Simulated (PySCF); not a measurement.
# Timings for C6H6B2Cl2: ωB97X-D and PBE0

C6H6B2Cl2 (SMILES ClB(Cl)C1=CC=CBC=C1) has 16 atoms, and is taken here as neutral and with spin multiplicity 1. An NMR calculation at the PBE0/pcSseg-1 level (214 basis functions) finished in 26 s in PySCF, on 1 thread of an AMD EPYC 9R45 (Zen 5).

Neighbour distances include: B–Cl 1.76 Å, C–C 1.37 to 1.43 Å, B–C 1.52 to 1.57 Å, C–H 1.09 to 1.10 Å. NMR calculations, run with PySCF 2.14.0 (with in-house routines). Settings: pcSseg-1 (214 functions); density fitting. Each run used 1 thread of an AMD EPYC 9R45 (Zen 5).

| Method | Mean C shielding (ppm) | Mean H shielding (ppm) | HOMO–LUMO gap (eV) | Wall time | Notes |
| --- | --- | --- | --- | --- | --- |
| PBE0 | 26.2 | 22.89 | 4.54 | 26 s | also field gradients and a triplet excitation |
| ωB97X-D | 26.3 | 23.08 | 7.85 | 37 s |  |

No ratio is drawn from the two times, since the runs differ in settings.

Times are wall-clock times, each measured once on a shared host, where other jobs can slow it. The results hold for the settings shown, and need not be converged.
